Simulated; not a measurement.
# How long does CCSD(T) take for C3H7NO2?

C3H7NO2 (SMILES COC1(N)CO1) has 13 atoms, and is taken here as neutral and with spin multiplicity 1. A run at the CCSD(T)/def2-SVP level (119 basis functions) took 36 s, on 2 threads of an Intel Xeon at 2.5 GHz (Skylake/Cascade Lake). Every run below took under a minute.

Neighbour distances include: C–O 1.38 to 1.44 Å, C–N 1.42 Å, C–C 1.47 Å, N–H 1.02 Å. Single points, run with an electronic-structure code. Hardware for each run: 2 threads of an Intel Xeon at 2.5 GHz (Skylake/Cascade Lake).
- MP2 (def2-TZVPP, 284 functions; 6 frozen orbitals): 19 s; energy −323.11266 hartree, correlation energy −1.18555 hartree
- CCSD(T) (def2-SVP, 119 functions; 6 frozen orbitals): 36 s; energy −322.57268 hartree, correlation energy −1.02440 hartree

No cost ratio is given, since the runs differ in settings.

Another geometry was used too. Neighbour distances include: C–O 1.38 to 1.42 Å, C–N 1.42 Å, C–C 1.47 Å, N–H 1.01 Å. Single point, computed with an electronic-structure code. Settings: def2-SVP (119 functions); no search from other starts. r²SCAN-D4 took 3.9 s on 2 threads of an Intel Xeon at 2.5 GHz (Skylake/Cascade Lake). Result: energy −323.25486 hartree, HOMO–LUMO gap 7.48 eV.

The CCSD(T)/def2-SVP run was launched with `dft run input.yaml --threads 2 --pin off --max-ram 5220MiB --events-out events.jsonl --progress --plain --runs-dir runs`.

Each time is the wall time of a single run on a shared host, where other jobs can slow it. The program was a development build of December 2026, and later builds may differ in speed. Unless noted, its times include a search for a lower state from other starts. Results belong to these settings; their convergence is not shown here.
